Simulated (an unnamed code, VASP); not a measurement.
# How long does r²SCAN take for WMoO6?

The system is a crystal of composition WMoO6. A relaxation of cell and atoms at the r²SCAN+rVV10 level (8 atoms, 6×6×6 k mesh) needed 84 s in the unnamed code, on 4 threads of an Arm Neoverse V1.

Starting cell: 8 atoms, space group R-3, edges of 5.338 Å, angles of 59.3°, 13.23 Å³ per atom. Relaxation of cell and atoms, computed with the unnamed code. Settings: plane waves to 500 eV with PAW; a 6×6×6 k mesh; no spin polarisation. r²SCAN+rVV10 took 84 s on 4 threads of an Arm Neoverse V1. Result: relaxed volume 12.43 Å³/atom, gap 1.15 eV.

The cell is the same as at the start above. Single point with forces, stress and fields on a grid, run with VASP 6.6.1. Settings: plane waves to 600 eV with PAW (Mo_sv, O, W_sv); a 6×6×6 k mesh; no spin polarisation. PBEsol result: gap 0.48 eV, pressure 0.8 GPa, largest force 0.142 eV/Å.

The r²SCAN+rVV10 run was launched with `dft run input.yaml --threads 4 --pin off --max-ram 4608MiB --backend cpu --events-out ev --progress --plain --runs-dir out`.

Each time is the wall time of a single run on a shared host, where other jobs can slow it. The unnamed code was a development build of December 2026, and later builds may differ in speed. Gaps are read on the k mesh, which can miss the band edges. The results hold for the settings shown, and need not be converged.
